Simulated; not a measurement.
# Timings for BaLu2O4: PBE and r²SCAN

The system is a crystal of composition BaLu2O4. A run at the r²SCAN level (14 atoms, 7×7×2 k mesh) finished in 2.1 min, on 1 thread of an Arm Neoverse V2. Every run below took under five minutes.

Cell: 14 atoms, space group Cmcm, edges of 5.817, 5.817 and 11.317 Å, angles of 90°, 90° and 146.2°, 15.22 Å³ per atom. Single points with forces, stress, populations and field gradients, run with an electronic-structure code. Settings: a 7×7×2 k mesh; no spin polarisation. Hardware for each run: 1 thread of an Arm Neoverse V2.

| Method | Basis | Gap (eV) | Pressure (GPa) | Largest force (eV/Å) | Wall time |
| --- | --- | --- | --- | --- | --- |
| PBE | PAW, 420 eV | 2.79 | 1.5 | 0.315 | 67 s |
| r²SCAN | PAW, 500 eV | 3.25 | −1.6 | 0.176 | 2.1 min |

No ratio is drawn from the two times, since the runs differ in settings.

The r²SCAN run was launched with `dft run input.yaml --threads 1 --pin off --max-ram 2560MiB --backend cpu --events-out ev --progress --plain --runs-dir out`.

Times are wall-clock times, each measured once on a host shared with other jobs, which makes it rough. The times of the program are those of a development build of December 2026. Gaps are read on the k mesh, which can miss the band edges. Results belong to these settings; their convergence is not shown here.
